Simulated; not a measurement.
# SnNH5O: results and run times by method

SnNH5O has 8 atoms, and is taken here as neutral and with spin multiplicity 1. A run at the r²SCAN-D4/def2-SVP level (79 basis functions) took 1.9 s, on 1 thread of an Arm Neoverse V2.

Neighbour distances: Sn–O 2.05 Å, Sn–N 2.07 Å, O–H 0.95 Å, N–H 1.01 Å. No bond of normal length joins SnNH3O, H and H, which come within 0.80 Å. Single points, run with an electronic-structure code. Hardware for each run: 1 thread of an Arm Neoverse V2.
- r²SCAN-D4 (def2-SVP, 79 functions; no search from other starts; core potential): 1.9 s; energy −347.17891 hartree
- HF (STO-3G, 42 functions): 0.48 s; energy −6093.70493 hartree

No ratio is drawn from the two times, since the runs differ in settings.

The r²SCAN-D4/def2-SVP run was launched with `dft run input.yaml --threads 1 --pin off --max-ram 2610MiB --events-out events.jsonl --progress --plain --runs-dir runs`.

Each time is the wall time of a single run on a shared host, where other jobs can slow it. The program was a development build of December 2026, and later builds may differ in speed. Unless noted, its times include a search for a lower state from other starts. The results hold for the settings shown, and need not be converged.
